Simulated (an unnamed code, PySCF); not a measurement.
C4H3FN2 at 4 levels of theory: results, times and hardware

C4H3FN2 (SMILES Fc1cncnc1) has 10 atoms, and is taken here as neutral and with spin multiplicity 1. A run at the CCSD(T)/def2-SVP level (113 basis functions) needed 8.1 s in the unnamed code, on 2 threads of an Intel Xeon.

Neighbour distances: C–F 1.33 Å, C–N 1.33 Å, C–C 1.39 Å, C–H 1.10 Å. Single points, computed with the unnamed code. Each one ran with 2 threads of an Intel Xeon.

Method   Basis                       Energy (hartree)  Correlation energy (hartree)  Wall time  Notes
MP2      def2-TZVPP (259 functions)  −362.92766        −1.25217                      8.7 s      7 frozen orbitals
CCSD(T)  def2-SVP (113 functions)    −362.32684        −1.07388                      8.1 s      7 frozen orbitals

No cost ratio is given, since the runs differ in settings.

Another geometry was used too. Neighbour distances: C–F 1.34 Å, C–N 1.32 Å, C–C 1.39 Å, C–H 1.08 Å. NMR calculation, computed with PySCF 2.14.0 (with in-house routines). Settings: def2-SVP (113 functions); density fitting; BHandHLYP. Result: mean C shielding 44.7 ppm, mean H shielding 23.22 ppm, HOMO–LUMO gap 8.73 eV.

Neighbour distances: C–F 1.34 Å, C–N 1.32 Å, C–C 1.39 Å, C–H 1.08 Å. Single point, run with the unnamed code. Settings: def2-SVP (113 functions); no search from other starts. r²SCAN-D4 took 2.0 s on 2 threads of an Arm Neoverse V1. Result: energy −363.09326 hartree, HOMO–LUMO gap 3.92 eV.

The CCSD(T)/def2-SVP run was launched with:
    dft run input.yaml --threads 2 --pin off --max-ram 4350MiB --events-out events.jsonl --progress --plain --runs-dir runs

Times are wall-clock times, each measured once on a host shared with other jobs, which makes it rough. The unnamed code was a development build of December 2026, and later builds may differ in speed. Unless noted, its times include a search for a lower state from other starts. The results hold for the settings shown, and need not be converged.
